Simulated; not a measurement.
# The cost of calculations on GaAl11N12

The system is a periodic cell of composition GaAl11N12. A run at the HSE06 level (96 atoms, 1×1×1 shifted k mesh) needed 67 s, on one NVIDIA H100 GPU and 2 threads of an AMD EPYC 7R13 (Zen 3).

Cell: 96 atoms, space group P1, edges of 9.697, 11.197 and 10.364 Å, angles of 90°, 11.72 Å³ per atom. Single points with forces, populations and analysis of states, computed with an electronic-structure code. Settings: plane waves to 420 eV with PAW; a 1×1×1 shifted k mesh; no spin polarisation; symmetry off. Each one ran with one NVIDIA H100 GPU and 2 threads of an AMD EPYC 7R13 (Zen 3).

| Method | Gap (eV) | Largest force (eV/Å) | Wall time | Notes |
| --- | --- | --- | --- | --- |
| PBE | 3.45 | 7.522 | 8.1 s | also fields on a grid |
| HSE06 | 4.69 | 7.659 | 67 s |  |

No ratio is drawn from the two times, since the runs differ in settings. From PBE to HSE06 the gap goes from 3.45 to 4.69 eV. The forces show that the atoms are well away from equilibrium.

The HSE06 run was launched with `dft run in.yaml --threads 2 --pin off --max-ram 30400MiB --runs-dir r --events-out ev --progress --plain --backend cuda --devices 0, --max-vram 18GiB`.

Each time is the wall time of a single run on a host shared with other jobs, which makes it rough. Other jobs may have used the GPU too. The program was a development build of December 2026, and later builds may differ in speed. Gaps are read on the k mesh, which can miss the band edges. Results belong to these settings; their convergence is not shown here.
